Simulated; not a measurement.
# How long does PBE0 take for As7?

As7 has 7 atoms, and is taken here with a charge of −1 and with spin multiplicity 1. A run at the PBE0-D4/def2-SVP level (224 basis functions) took 4.6 s, on 4 threads of an AMD EPYC 9B45 (Zen 5), building on an earlier run. Every run below took under ten seconds.

Neighbour distances: As–As 2.24 to 2.49 Å. Single points, run with an electronic-structure code. Settings: def2-SVP (224 functions); no search from other starts; started from an earlier run. Hardware for each run: 4 threads of an AMD EPYC 9B45 (Zen 5).

| Method | Energy (hartree) | HOMO–LUMO gap (eV) | Wall time | Notes |
| --- | --- | --- | --- | --- |
| BLYP-D4 | −15649.79886 | 0.23 | 1.9 s |  |
| PBE-D4 | −15647.11918 | 0.27 | 2.1 s | also forces |
| r²SCAN-D4 | −15649.40632 | 0.35 | 3.8 s |  |
| PBE0-D4 | −15647.54106 | 1.59 | 4.6 s |  |
| r²SCANh-D4 | −15649.35783 | 0.86 | 6.5 s |  |

No ratio to PBE-D4 is drawn for r²SCAN-D4, PBE0-D4 or r²SCANh-D4, since the runs differ in settings.

The PBE0-D4 run was launched with `dft run in.yaml --threads 4 --pin off --events-out ev --progress --plain --max-ram 4787MiB`.

Times are wall-clock times, each measured once on a shared host, where other jobs can slow it. The program was a development build of December 2026, and later builds may differ in speed. Results belong to these settings; their convergence is not shown here.
